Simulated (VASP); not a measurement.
# Ti9C8 at 2 levels of theory: results, times and hardware

The system is an interface cell of composition Ti9C8. A run at the r²SCAN level (17 atoms, 6×6×1 k mesh) needed 51 min in VASP, with 1 MPI rank on an AMD EPYC (Zen 5).

Cell: 17 atoms, edges of 4.914, 4.914 and 21.483 Å, angles of 90°, 90° and 120°. Single point with forces and stress, computed with VASP 6.6.1. Settings: plane waves to 520 eV with PAW (C, Ti_sv); a 6×6×1 k mesh; no spin polarisation. PBEsol-D4 took 22 min with 1 MPI rank on an AMD EPYC (Zen 5). Result: no gap, largest force 0.068 eV/Å.

Another structure of this composition: 17 atoms, edges of 4.911, 4.911 and 21.550 Å, angles of 90°, 90° and 120°. Single point with forces, stress and fields on a grid, computed with VASP 6.6.1. Settings: plane waves to 580 eV with PAW (C, Ti_sv); a 6×6×1 k mesh; no spin polarisation. r²SCAN took 51 min with 1 MPI rank on an AMD EPYC (Zen 5). Result: no gap, largest force 0.182 eV/Å.

The time of r²SCAN includes a first step with PBE, which took 14 min.

Each step of the r²SCAN run was launched with `mpirun -np 1 vasp_std > vasp.out`.

Each time is the wall time of a single run on a shared host, where other jobs can slow it. The results hold for the settings shown, and need not be converged.
